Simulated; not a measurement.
# How long does CCSD(T) take for ZnNH3S?

ZnNH3S (SMILES [NH2][Zn][SH]) has 6 atoms, and is taken here as neutral and with spin multiplicity 3, which need not be its ground state. A run at the CCSD(T)/def2-TZVP level (134 basis functions) needed 98 s, on 2 threads of an Intel Xeon Platinum 8259CL (Cascade Lake). Every run below took under five minutes.

Neighbour distances: Zn–S 2.59 Å, Zn–N 2.11 Å, S–H 1.32 Å, N–H 1.01 Å. Single points, computed with an electronic-structure code. Settings: unrestricted. Each one ran with 2 threads of an Intel Xeon Platinum 8259CL (Cascade Lake).

| Method | Basis | Energy (hartree) | Wall time | Notes |
| --- | --- | --- | --- | --- |
| r²SCAN-D4 | def2-SVP (78 functions) | −2233.58451 | 2.2 s | no search from other starts |
| HF | STO-3G (35 functions) | −2206.07973 | 6.0 s |  |

No ratio is drawn from the two times, since the runs differ in settings. ⟨S²⟩ of the unrestricted determinant reaches 3.08, against 2.00 for a pure spin state.

Another geometry was used too. Neighbour distances: Zn–S 2.39 Å, Zn–N 2.02 Å, S–H 1.35 Å, N–H 1.02 Å. Single point, computed with an electronic-structure code. Settings: def2-TZVP (134 functions); unrestricted. CCSD(T) (11 frozen orbitals) took 98 s on 2 threads of an Intel Xeon Platinum 8259CL (Cascade Lake). Result: energy −2232.53283 hartree, correlation energy −1.00481 hartree.

Another geometry was used too. Neighbour distances: Zn–S 2.17 Å, Zn–N 1.81 Å, S–H 1.35 Å, N–H 1.02 Å. Single point, run with an electronic-structure code. Settings: def2-TZVPD (161 functions); unrestricted. PBE0 took 17 s on 2 threads of an Intel Xeon Platinum 8259CL (Cascade Lake). Result: energy −2233.60674 hartree.

The CCSD(T)/def2-TZVP run was launched with `dft run input.yaml --threads 2 --pin off --max-ram 5220MiB --events-out events.jsonl --progress --plain --runs-dir runs`.

Times are wall-clock times, each measured once on a host shared with other jobs, which makes it rough. The program was a development build of December 2026, and later builds may differ in speed. Unless noted, its times include a search for a lower state from other starts. Results belong to these settings; their convergence is not shown here.
